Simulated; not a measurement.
# Timings for CH2FSiZn: HF and r²SCAN

CH2FSiZn (SMILES [CH]=[SiH][Zn][F]) has 6 atoms, and is taken here as neutral and with spin multiplicity 2. A run at the r²SCAN-D4/def2-SVP level (87 basis functions) finished in 3.9 s, on 2 threads of an Intel Xeon at 2.7 GHz. Every run below took under a minute.

Neighbour distances include: Zn–Si 2.37 Å, Zn–F 1.80 Å, Si–C 1.74 Å, Si–H 1.49 Å. Single points, run with an electronic-structure code. Settings: unrestricted. Hardware for each run: 2 threads of an Intel Xeon at 2.7 GHz.

| Method | Basis | Energy (hartree) | Wall time | Notes |
| --- | --- | --- | --- | --- |
| r²SCAN-D4 | def2-SVP (87 functions) | −2207.32148 | 3.9 s | no search from other starts |
| HF | STO-3G (39 functions) | −2179.52793 | 25 s |  |

No ratio is drawn from the two times, since the runs differ in settings. ⟨S²⟩ of the unrestricted determinant reaches 2.80, against 0.75 for a pure spin state.

The r²SCAN-D4/def2-SVP run was launched with `dft run input.yaml --threads 2 --pin off --max-ram 4350MiB --events-out events.jsonl --progress --plain --runs-dir runs`.

Times are wall-clock times, each measured once on a host shared with other jobs, which makes it rough. The program was a development build of December 2026, and later builds may differ in speed. Unless noted, its times include a search for a lower state from other starts. Results belong to these settings; their convergence is not shown here.
